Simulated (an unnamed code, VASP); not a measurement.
LuYN2 at 3 levels of theory: results, times and hardware

The system is a crystal of composition LuYN2. A run at the HSE06 level (4 atoms, 6×6×4 k mesh) finished in the unnamed code, on 2 threads of an Arm Neoverse N1.

Cell: 4 atoms, space group P4/mmm, edges of 3.409, 3.409 and 4.819 Å, angles of 90°, 14.00 Å³ per atom. Single points with forces and stress, computed with the unnamed code. Settings: no spin polarisation.

Method  Basis        k mesh  Gap (eV)  Pressure (GPa)  Hardware                    Notes
PBE     PAW, 420 eV  8×8×6   0.06      1.8             2 threads, Arm Neoverse N1  also bands on a path
r²SCAN  PAW, 500 eV  6×6×4   0.43      0.0             2 threads, Arm Neoverse V1
HSE06   PAW, 420 eV  6×6×4   1.01      0.2             2 threads, Arm Neoverse N1  also bands on a path

No ratio to PBE is drawn for r²SCAN or HSE06, since the runs differ in hardware or settings.

The cell is the same as above. Single points with forces and stress, computed with VASP 6.6.1. Settings: a 6×6×4 k mesh; no spin polarisation.

Method  Basis                      Gap (eV)  Pressure (GPa)  Wall time  Hardware
PBE     PAW (Lu, N, Y_sv), 600 eV  0.05      2.0             55 s       1 MPI rank, Intel Xeon 6975P-C (Granite Rapids)
r²SCAN  PAW (Lu, N, Y_sv), 520 eV  0.44      0.7             6.3 min    1 MPI rank, AMD EPYC 7R43 (Zen 3)
HSE06   PAW (Lu, N, Y_sv), 520 eV  1.01      0.5             85 min     4 MPI ranks, AMD EPYC 9R14 (Zen 4)

No ratio to PBE is drawn for r²SCAN or HSE06, since the runs differ in hardware and settings. The times of r²SCAN and HSE06 include a first step with PBE, which took 76 s and 14 s.

Starting cell: 4 atoms, space group P4/mmm, edges of 3.422, 3.422 and 4.836 Å, angles of 90°, 14.15 Å³ per atom. Relaxation of cell and atoms, run with VASP 6.6.1. Settings: plane waves to 660 eV with PAW (Lu, N, Y_sv); a 6×6×6 k mesh; no spin polarisation. r²SCAN took 31 min with 1 MPI rank on an AMD EPYC (Zen 5). Result: relaxed volume 14.05 Å³/atom, gap 0.46 eV.

The time of r²SCAN includes a first relaxation with PBE, which took 13 min.

The HSE06 (unnamed code) run was launched with:
    dft run input.yaml --threads 2 --pin off --max-ram 2211MiB --backend cpu --events-out ev --progress --plain --runs-dir out

Times are wall-clock times, each measured once on a shared host, where other jobs can slow it. Gaps are read on the k mesh, which can miss the band edges. Results belong to these settings; their convergence is not shown here.
